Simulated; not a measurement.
Timings for AlSi2NH: HF and r²SCAN

AlSi2NH has 5 atoms, and is taken here with a charge of −1 and with spin multiplicity 1. A run at the r²SCAN-D4/def2-SVPD level (100 basis functions) finished in 2.3 s, on 1 thread of an Intel Xeon at 2.7 GHz. Every run below took under ten seconds.

Neighbour distances: Al–Si 2.31 Å, Si–N 1.62 Å, Al–N 1.85 Å. No bond of normal length joins AlSi2N and H, which come within 2.28 Å. Single points, computed with an electronic-structure code. Each one ran with 1 thread of an Intel Xeon at 2.7 GHz.

Method     Basis                      Energy (hartree)  HOMO–LUMO gap (eV)  Wall time  Notes
r²SCAN-D4  def2-SVPD (100 functions)  −876.29471        0.37                2.3 s      no search from other starts
HF         STO-3G (33 functions)      −864.04608        –                   0.32 s

No ratio is drawn from the two times, since the runs differ in settings. The highest filled level lies above zero in at least one run, where the extra charge is then held only by the finite basis.

The r²SCAN-D4/def2-SVPD run was launched with:
    dft run input.yaml --threads 1 --pin off --max-ram 2610MiB --events-out events.jsonl --progress --plain --runs-dir runs

Each time is the wall time of a single run on a host shared with other jobs, which makes it rough. The program was a development build of December 2026, and later builds may differ in speed. Unless noted, its times include a search for a lower state from other starts. Results belong to these settings; their convergence is not shown here.
